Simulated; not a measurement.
# How long does r²SCAN take for C3H8In?

C3H8In has 12 atoms, and is taken here with a charge of +1 and with spin multiplicity 1. A run at the r²SCAN-D4/def2-SVP level (108 basis functions) needed 2.4 s, on 2 threads of an Arm Neoverse V1.

Neighbour distances: C–C 1.52 Å, C–H 1.09 to 1.11 Å. No bond of normal length joins C3H8 and In, which come within 2.69 Å. Single points, run with an electronic-structure code. Each run used 2 threads of an Arm Neoverse V1.

| Method | Basis | Energy (hartree) | Wall time | Notes |
| --- | --- | --- | --- | --- |
| r²SCAN-D4 | def2-SVP (108 functions) | −308.95134 | 2.4 s | no search from other starts; core potential |
| HF | STO-3G (50 functions) | −5799.61104 | 0.42 s |  |

No cost ratio is given, since the runs differ in settings.

The r²SCAN-D4/def2-SVP run was launched with `dft run input.yaml --threads 2 --pin off --max-ram 4350MiB --events-out events.jsonl --progress --plain --runs-dir runs`.

Times are wall-clock times, each measured once on a host shared with other jobs, which makes it rough. The program was a development build of December 2026, and later builds may differ in speed. Unless noted, its times include a search for a lower state from other starts. Results belong to these settings; their convergence is not shown here.
